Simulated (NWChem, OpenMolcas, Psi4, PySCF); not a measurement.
The cost of calculations on C2H5Cl

C2H5Cl has 8 atoms, and is taken here with a charge of +1 and with spin multiplicity 2.

Neighbour distances: C–Cl 1.79 Å, C–C 1.51 Å, C–H 1.09 Å. Single points, run with Psi4 1.11. Settings: 6-311+G** (104 functions); unrestricted.

Method      Energy (hartree)  Correlation energy (hartree)  Wall time  Hardware                                       Notes
PBE         −538.76111        –                             29 s       1 thread, Intel Xeon 6975P-C (Granite Rapids)  also forces
r²SCAN      −538.97460        –                             64 s       1 thread, Intel Xeon 6975P-C (Granite Rapids)  also forces
HF          −537.80785        –                             5.7 s      1 thread, AMD EPYC 7R43 (Zen 3)
B3LYP       −539.07641        –                             28 s       1 thread, Intel Xeon 6975P-C (Granite Rapids)  also forces
HSE06       −538.82913        –                             59 s       1 thread, Intel Xeon 6975P-C (Granite Rapids)  also forces
M06-2X      −538.98782        –                             53 s       1 thread, Intel Xeon 6975P-C (Granite Rapids)  also forces
DSD-PBEP86  −538.53262        –                             23 s       1 thread, Intel Xeon 6975P-C (Granite Rapids)  7 frozen orbitals; density fitting for correlation
MP2         −538.22542        −0.41757                      13 s       1 thread, AMD EPYC 7R43 (Zen 3)                7 frozen orbitals
MP3         −538.26532        −0.45747                      18 s       1 thread, Intel Xeon 6975P-C (Granite Rapids)  7 frozen orbitals
CCSD        −538.27275        −0.46490                      77 s       1 thread, Intel Xeon 6975P-C (Granite Rapids)  7 frozen orbitals

No ratio to PBE is drawn for the higher levels, since the runs differ in hardware or settings. MP2 gives 90 % of the correlation energy of CCSD.

The geometry is the same as above. Single points, computed with PySCF 2.14.0. Settings: 6-311+G** (104 functions); unrestricted.

Method   Energy (hartree)  Correlation energy (hartree)  Notes
revPBE   −538.95808        –
r²SCAN   −538.97465        –
PBE0     −538.80386        –
B2PLYP   −538.81484        –                             7 frozen orbitals
CCSD(T)  −538.28685        −0.47899                      7 frozen orbitals

The geometry is the same as above. Single points, computed with OpenMolcas 26.06. Settings: 6-311+G** (104 functions); unrestricted. Each run used 1 thread of an Arm Neoverse V1.

Method  Energy (hartree)
PBE     −538.76111
r²SCAN  −538.97466
HF      −537.80767
B3LYP   −539.07641

The geometry is the same as above. Single points, run with NWChem 7.3.0. Settings: 6-311+G** (104 functions); unrestricted.

Method  Energy (hartree)  Correlation energy (hartree)  Notes
SVWN5   −536.81194        –
B3LYP   −539.07641        –
MP2     −538.22542        −0.41757                      7 frozen orbitals

No ratio to SVWN5 is drawn for B3LYP or MP2, since the runs differ in hardware or settings.

The CCSD(T) run was launched with:
    OMP_NUM_THREADS=1 python input.py

Times are wall-clock times, each measured once on a host shared with other jobs, which makes it rough. Results belong to these settings; their convergence is not shown here.
